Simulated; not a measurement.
# K2PdF6 at 4 levels of theory: results, times and hardware

The system is a crystal of composition K2PdF6. A run at the PBE0 level (9 atoms, 6×6×4 k mesh) needed 9.7 min, on 2 threads of an AMD EPYC 7R13 (Zen 3). Every run below took under ten minutes.

Cell: 9 atoms, space group P-3m1, edges of 5.708, 5.708 and 4.616 Å, angles of 90°, 90° and 120°, 14.47 Å³ per atom. Single points with forces, stress and bands on a path, computed with an electronic-structure code. Settings: a 6×6×6 k mesh; no spin polarisation. Each one ran with 2 threads of an Arm Neoverse V1.

| Method | Basis | Gap (eV) | Pressure (GPa) | Largest force (eV/Å) | Wall time |
| --- | --- | --- | --- | --- | --- |
| PBE | PAW, 420 eV | 2.16 | 4.1 | 0.320 | 8.1 s |
| r²SCAN | PAW, 500 eV | 2.61 | 0.0 | 0.000 | 17 s |

No cost ratio is given, since the runs differ in settings.

Starting cell: 9 atoms, space group P-3m1, edges of 5.721, 5.721 and 4.671 Å, angles of 90°, 90° and 120°, 14.71 Å³ per atom. Relaxation of cell and atoms, computed with an electronic-structure code. Settings: plane waves to 500 eV with PAW; a 6×6×6 k mesh; no spin polarisation. r²SCAN+rVV10 took 3.0 min on 4 threads of an Intel Xeon at 2.5 GHz (Skylake/Cascade Lake). Result: relaxed volume 13.99 Å³/atom, gap 2.60 eV.

Another cell: 9 atoms, space group P-3m1, edges of 5.776, 5.776 and 4.501 Å, angles of 90°, 90° and 60°, 14.45 Å³ per atom. Single point with forces, stress, bands on a path, DOS, Bader charges, populations and fields on a grid, run with an electronic-structure code. Settings: plane waves to 420 eV with PAW; a 6×6×4 k mesh; no spin polarisation. PBE0 took 9.7 min on 2 threads of an AMD EPYC 7R13 (Zen 3). Result: gap 5.11 eV, pressure −1.1 GPa, largest force 0.649 eV/Å.

The forces show that the atoms are well away from equilibrium.

The PBE0 run was launched with `dft run input.yaml --threads 2 --pin off --max-ram 5120MiB --backend cpu --events-out ev --progress --plain --runs-dir out`.

Times are wall-clock times, each measured once on a shared host, where other jobs can slow it. The program was a development build of December 2026, and later builds may differ in speed. Gaps are read on the k mesh, which can miss the band edges. Results belong to these settings; their convergence is not shown here.
